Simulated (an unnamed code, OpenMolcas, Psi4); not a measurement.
# The cost of calculations on GeNH4Cl

GeNH4Cl has 7 atoms, and is taken here with a charge of +1 and with spin multiplicity 2. A run at the CCSD(T)/cc-pVDZ level (79 basis functions) finished in 67 s in the unnamed code, on 1 thread of an Arm Neoverse V1.

Neighbour distances: Ge–Cl 2.18 Å, Ge–N 1.82 Å, Ge–H 1.53 Å, N–H 1.01 Å. Single points, computed with the unnamed code. Settings: cc-pVDZ (79 functions); unrestricted. Hardware for each run: 1 thread of an Arm Neoverse V1.

| Method | Energy (hartree) | Correlation energy (hartree) | Wall time | Notes |
| --- | --- | --- | --- | --- |
| PBE | −2593.44442 | – | 29 s |  |
| SVWN5 | −2588.90509 | – | 12 s |  |
| r²SCAN | −2593.94725 | – | 38 s |  |
| HF | −2591.34413 | – | 14 s |  |
| B3LYP | −2594.07725 | – | 22 s |  |
| HSE06 | −2593.52845 | – | 25 s |  |
| ωB97M-V | −2593.83891 | – | 2.3 min |  |
| B2PLYP | −2593.39560 | – | 23 s | 15 frozen orbitals |
| MP2 | −2591.72524 | −0.38112 | 15 s | 15 frozen orbitals |
| RPA@PBE | −2591.99326 | −0.72426 | 48 s | 15 frozen orbitals |
| CCSD(T) | −2591.78287 | −0.43875 | 67 s | 15 frozen orbitals |

No ratio to PBE is drawn for the higher levels, because of different settings or searches for a lower state. MP2 gives 87 % of the correlation energy of CCSD(T).

The geometry is the same as above. Single points, run with Psi4 1.11. Settings: unrestricted.

| Method | Basis | Energy (hartree) | Correlation energy (hartree) | Hardware | Notes |
| --- | --- | --- | --- | --- | --- |
| revPBE | cc-pVDZ (79 functions) | −2593.76009 | – | 1 thread, AMD EPYC 7571 | also forces |
| r²SCAN | cc-pVDZ (79 functions) | −2593.94702 | – | 1 thread, AMD EPYC 7571 |  |
| HF | cc-pVDZ (79 functions) | −2591.34413 | – | 1 thread, Intel Xeon 6975P-C (Granite Rapids) | also forces |
| B3LYP | 6-31G* (77 functions) | −2593.80007 | – | 1 thread, Intel Xeon 6975P-C (Granite Rapids) | Cartesian functions |
| DSD-PBEP86 | cc-pVDZ (79 functions) | −2592.63951 | – | 1 thread, Intel Xeon Platinum 8488C (Sapphire Rapids) | 15 frozen orbitals; density fitting for correlation |
| MP2 | cc-pVDZ (79 functions) | −2591.72524 | −0.38112 | 1 thread, Intel Xeon 6975P-C (Granite Rapids) | 15 frozen orbitals |
| MP3 | cc-pVDZ (79 functions) | −2591.76282 | −0.41869 | 1 thread, Intel Xeon Platinum 8488C (Sapphire Rapids) | 15 frozen orbitals |
| CCSD | cc-pVDZ (79 functions) | −2591.77181 | −0.42769 | 1 thread, Intel Xeon 6975P-C (Granite Rapids) | 15 frozen orbitals |

MP2/cc-pVDZ gives 89 % of the correlation energy of CCSD/cc-pVDZ.

The geometry is the same as above. Single points, run with OpenMolcas 26.06. Settings: cc-pVDZ (79 functions). Each one ran with 1 thread of an AMD EPYC 7R43 (Zen 3).

| Method | Energy (hartree) | Notes |
| --- | --- | --- |
| PBE | −2593.41581 | unrestricted |
| r²SCAN | −2593.94715 | unrestricted |
| HF | −2591.34413 | unrestricted |
| B3LYP | −2594.07725 | unrestricted |
| CCSD(T) | −2591.78281 | 15 frozen orbitals; restricted open-shell |

The CCSD(T)/cc-pVDZ (unnamed code) run was launched with `dft run run.yaml --threads 1 --pin off --max-ram 3480MiB --events-out events.jsonl --progress --plain --runs-dir runs`.

Times are wall-clock times, each measured once on a shared host, where other jobs can slow it. The unnamed code was a development build of December 2026, and later builds may differ in speed. Unless noted, its times include a search for a lower state from other starts. The results hold for the settings shown, and need not be converged.
